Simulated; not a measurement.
# How long does r²SCAN take for MgIn2Se4?

The system is a crystal of composition MgIn2Se4. A run at the r²SCAN level (14 atoms, 4×4×4 k mesh) took 69 s, on 1 thread of an Arm Neoverse V1. Every run below took under five minutes.

Cell: 14 atoms, space group Fd-3m, edges of 8.103 Å, angles of 60°, 26.87 Å³ per atom. Single points with forces, stress, populations and field gradients, computed with an electronic-structure code. Settings: a 4×4×4 k mesh; no spin polarisation. Each one ran with 1 thread of an Arm Neoverse V1.
- PBE (plane waves to 420 eV with PAW): 35 s; gap 0.71 eV, pressure −0.1 GPa, largest force 0.022 eV/Å
- r²SCAN (plane waves to 500 eV with PAW): 69 s; gap 1.28 eV, pressure −1.9 GPa, largest force 0.106 eV/Å

No ratio is drawn from the two times, since the runs differ in settings.

The r²SCAN run was launched with `dft run input.yaml --threads 1 --pin off --max-ram 2560MiB --backend cpu --events-out ev --progress --plain --runs-dir out`.

Times are wall-clock times, each measured once on a shared host, where other jobs can slow it. The times of the program are those of a development build of December 2026. Gaps are read on the k mesh, which can miss the band edges. The results hold for the settings shown, and need not be converged.
